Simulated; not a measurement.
# How long does PBE0 take for Mo3Te14?

Mo3Te14 has 17 atoms, and is taken here with a charge of −1 and with spin multiplicity 2. A run at the PBE0-D4/def2-SVP level (457 basis functions) took 22 s, on one NVIDIA H100 GPU and 2 threads of an AMD EPYC 7R13 (Zen 3). Every run below took under a minute.

Neighbour distances: Te–Te 2.70 to 3.24 Å, Mo–Te 2.70 to 2.81 Å, Mo–Mo 2.89 to 2.96 Å. Single points, run with an electronic-structure code. Settings: def2-SVP (457 functions); unrestricted; no search from other starts; density fitting; core potential. Each run used one NVIDIA H100 GPU and 2 threads of an AMD EPYC 7R13 (Zen 3).
- PBE-D4 (started from an earlier run): 10 s; energy −3957.91054 hartree
- revPBE-D4 (started from an earlier run): 12 s; energy −3958.72182 hartree
- r²SCAN-D4 (started from an earlier run): 23 s; energy −3959.33504 hartree
- CAM-B3LYP-D4 (started from an earlier run): 27 s; energy −3957.37566 hartree
- PBE0-D4: 22 s; energy −3957.92552 hartree

No ratio to PBE-D4 is drawn for r²SCAN-D4, CAM-B3LYP-D4 or PBE0-D4, because of different settings or a start from an earlier run. ⟨S²⟩ of the unrestricted determinant reaches 2.21, against 0.75 for a pure spin state.

The PBE0-D4 run was launched with `dft run in.yaml --threads 2 --pin off --events-out ev --progress --plain --max-ram 22528MiB --backend cuda --devices 0, --max-vram 18GiB`.

Each time is the wall time of a single run on a shared host, where other jobs can slow it. Other jobs may have used the GPU too. The program was a development build of December 2026, and later builds may differ in speed. The results hold for the settings shown, and need not be converged.
